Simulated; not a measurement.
# The cost of calculations on CH4CaGe

CH4CaGe has 7 atoms, and is taken here as neutral and with spin multiplicity 1. A run at the r²SCAN-D4/def2-SVP level (90 basis functions) took 2.0 s, on 1 thread of an Intel Xeon 6975P-C (Granite Rapids). Every run below took under ten seconds.

Neighbour distances include: Ca–Ge 2.73 Å, Ge–C 1.74 Å, Ca–C 2.40 Å, Ca–H 1.79 Å. No bond of normal length joins CH2CaGe, H and H, which come within 0.82 Å. Single points, run with an electronic-structure code. Hardware for each run: 1 thread of an Intel Xeon 6975P-C (Granite Rapids).

| Method | Basis | Energy (hartree) | Wall time | Notes |
| --- | --- | --- | --- | --- |
| r²SCAN-D4 | def2-SVP (90 functions) | −2794.52336 | 2.0 s | no search from other starts |
| HF | STO-3G (40 functions) | −2761.21223 | 0.30 s |  |

No ratio is drawn from the two times, since the runs differ in settings.

The r²SCAN-D4/def2-SVP run was launched with `dft run input.yaml --threads 1 --pin off --max-ram 2610MiB --events-out events.jsonl --progress --plain --runs-dir runs`.

Times are wall-clock times, each measured once on a host shared with other jobs, which makes it rough. The times of the program are those of a development build of December 2026. Unless noted, its times include a search for a lower state from other starts. Results belong to these settings; their convergence is not shown here.
